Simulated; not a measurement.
GaPH: results and run times by method

GaPH has 3 atoms, and is taken here as neutral and with spin multiplicity 6, which need not be its ground state. A run at the CCSDT(Q)/cc-pVDZ level (50 basis functions) finished in 8.0 s, on 1 thread of an Arm Neoverse V2. Every run below took under a minute.

Neighbour distances: Ga–P 2.40 Å, Ga–H 1.62 Å. Single points, run with an electronic-structure code.

Method    Basis                       Energy (hartree)  Correlation energy (hartree)  Wall time  Hardware                                            Notes
PBE       cc-pVDZ (50 functions)      −2266.09384       –                             1.3 s      1 thread, Arm Neoverse V2                           unrestricted
r²SCAN    cc-pVDZ (50 functions)      −2266.51179       –                             3.8 s      1 thread, Arm Neoverse V2                           unrestricted
HF        cc-pVDZ (50 functions)      −2264.38061       –                             0.63 s     1 thread, Arm Neoverse V2                           unrestricted
B3LYP     cc-pVDZ (50 functions)      −2266.60977       –                             2.0 s      1 thread, Arm Neoverse V2                           unrestricted
PBE0      cc-pVDZ (50 functions)      −2266.16588       –                             2.2 s      1 thread, Arm Neoverse V2                           unrestricted
ωB97M-V   cc-pVDZ (50 functions)      −2266.41044       –                             9.0 s      1 thread, Arm Neoverse V2                           unrestricted
B2PLYP    cc-pVDZ (50 functions)      −2265.99458       –                             1.8 s      1 thread, Arm Neoverse V2                           19 frozen orbitals; unrestricted
RPA@PBE   cc-pVDZ (50 functions)      −2264.59022       −0.23963                      1.6 s      1 thread, Arm Neoverse V2                           19 frozen orbitals; unrestricted
CCSD(T)   cc-pVDZ (50 functions)      −2264.52316       −0.14255                      1.7 s      1 thread, Arm Neoverse V2                           19 frozen orbitals; unrestricted
CCSD(T)   def2-TZVPP (104 functions)  −2264.59213       −0.17723                      2.3 s      1 × NVIDIA H100 + 2 threads, AMD EPYC 7R13 (Zen 3)  19 frozen orbitals; restricted open-shell
CCSDT     def2-SVP (55 functions)     −2264.19409       −0.14410                      41 s       1 thread, Arm Neoverse V2                           19 frozen orbitals; restricted open-shell; also forces
CCSDT(Q)  cc-pVDZ (50 functions)      −2264.52433       −0.14371                      8.0 s      1 thread, Arm Neoverse V2                           19 frozen orbitals; unrestricted

No ratio to PBE/cc-pVDZ is drawn for the higher levels, because of different hardware or settings or searches for a lower state. CCSDT(Q)/cc-pVDZ lies 1.17 millihartree below CCSD(T)/cc-pVDZ.

The CCSDT(Q)/cc-pVDZ run was launched with:
    dft run in.yaml --threads 1 --pin off --events-out ev --progress --plain --max-ram 2393MiB

Times are wall-clock times, each measured once on a host shared with other jobs, which makes it rough. Other jobs may have used the GPU too. The times of the program are those of a development build of December 2026. Unless noted, its times include a search for a lower state from other starts. The results hold for the settings shown, and need not be converged.
